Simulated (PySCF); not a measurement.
How long does PBE0 take for BPNH6Br?

BPNH6Br has 10 atoms, and is taken here as neutral and with spin multiplicity 1. An NMR calculation at the PBE0/pcSseg-1 level (129 basis functions) finished in 9.6 s in PySCF, on 1 thread of an Arm Neoverse V2. Every run below took under a minute.

Neighbour distances include: B–Br 1.89 Å, B–N 1.37 Å, P–H 1.38 to 1.39 Å, N–H 1.01 Å. No bond of normal length joins BNH3Br and PH3, which come within 2.57 Å. NMR calculations, computed with PySCF 2.14.0 (with in-house routines). Settings: density fitting. Each one ran with 1 thread of an Arm Neoverse V2.

Method  Basis                         Mean H shielding (ppm)  HOMO–LUMO gap (eV)  Wall time  Notes
OPBE    aug-pcSseg-1 (189 functions)  27.73                   5.84                12 s       continuum solvent, chloroform
PBE0    pcSseg-1 (129 functions)      28.13                   8.21                9.6 s      also field gradients
X3LYP   pcSseg-1 (129 functions)      28.17                   7.83                8.4 s      continuum solvent, chloroform

No ratio to OPBE/aug-pcSseg-1 is drawn for PBE0/pcSseg-1 or X3LYP/pcSseg-1, since the runs differ in settings.

Each time is the wall time of a single run on a host shared with other jobs, which makes it rough. The results hold for the settings shown, and need not be converged.
